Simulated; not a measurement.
# How long does CCSD(T) take for CH4AlBS?

CH4AlBS has 8 atoms, and is taken here as neutral and with spin multiplicity 1. A run at the CCSD(T)/def2-TZVPP level (202 basis functions) took 56 s, on 2 threads of an Arm Neoverse V1. Every run below took under a minute.

Neighbour distances include: Al–S 2.32 Å, B–S 1.99 Å, Al–C 1.84 Å, Al–B 2.40 Å. Single points, computed with an electronic-structure code. Settings: def2-TZVPP (202 functions). Hardware for each run: 2 threads of an Arm Neoverse V1.
- PBE-D4: 2.6 s; energy −705.62300 hartree
- r²SCAN-D4: 6.5 s; energy −705.92858 hartree
- B3LYP-D4: 3.5 s; energy −706.07938 hartree
- PBE0-D4: 3.8 s; energy −705.68880 hartree, HOMO–LUMO gap 5.54 eV
- ωB97M-V: 12 s; energy −705.94871 hartree
- CCSD(T) (12 frozen orbitals): 56 s; energy −704.95175 hartree, correlation energy −0.59105 hartree

With matching settings and hardware, r²SCAN-D4 took about 2.5 times as long as PBE-D4, ωB97M-V about 4.6 times and CCSD(T) about 21 times.

The CCSD(T) run was launched with `dft run in.yaml --threads 2 --pin off --events-out ev --progress --plain --max-ram 4352MiB`.

Times are wall-clock times, each measured once on a host shared with other jobs, which makes it rough. The program was a development build of December 2026, and later builds may differ in speed. Unless noted, its times include a search for a lower state from other starts. The results hold for the settings shown, and need not be converged.
